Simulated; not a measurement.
# Ni8Ge8Si at 3 levels of theory: results, times and hardware

The system is a supercell of composition Ni8Ge8Si. A run at the r²SCAN level (17 atoms, 4×4×4 k mesh) took 34 s, on 8 threads of an Intel Xeon 6975P-C (Granite Rapids).

Cell: 17 atoms, edges of 6.804, 7.953 and 6.421 Å, angles of 55.3°, 73.9° and 50.9°, 12.92 Å³ per atom. Single points with forces, run with an electronic-structure code. Settings: a 4×4×4 k mesh; no spin polarisation. Each run used 8 threads of an Intel Xeon 6975P-C (Granite Rapids).

| Method | Basis | Gap (eV) | Largest force (eV/Å) | Wall time |
| --- | --- | --- | --- | --- |
| LDA | PAW (an earlier set), 420 eV | none | 0.223 | 20 s |
| PBEsol | PAW (an earlier set), 420 eV | none | 0.095 | 18 s |
| r²SCAN | PAW (an earlier set), 500 eV | none | 0.198 | 34 s |

No ratio to LDA is drawn for r²SCAN, since the runs differ in settings.

The r²SCAN run was launched with `dft run input.yaml --threads 8 --pin off --max-ram 18841MiB --backend cpu --events-out ev --progress --plain --runs-dir out`.

Times are wall-clock times, each measured once on a shared host, where other jobs can slow it. The times of the program are those of a development build of December 2026. Results belong to these settings; their convergence is not shown here.
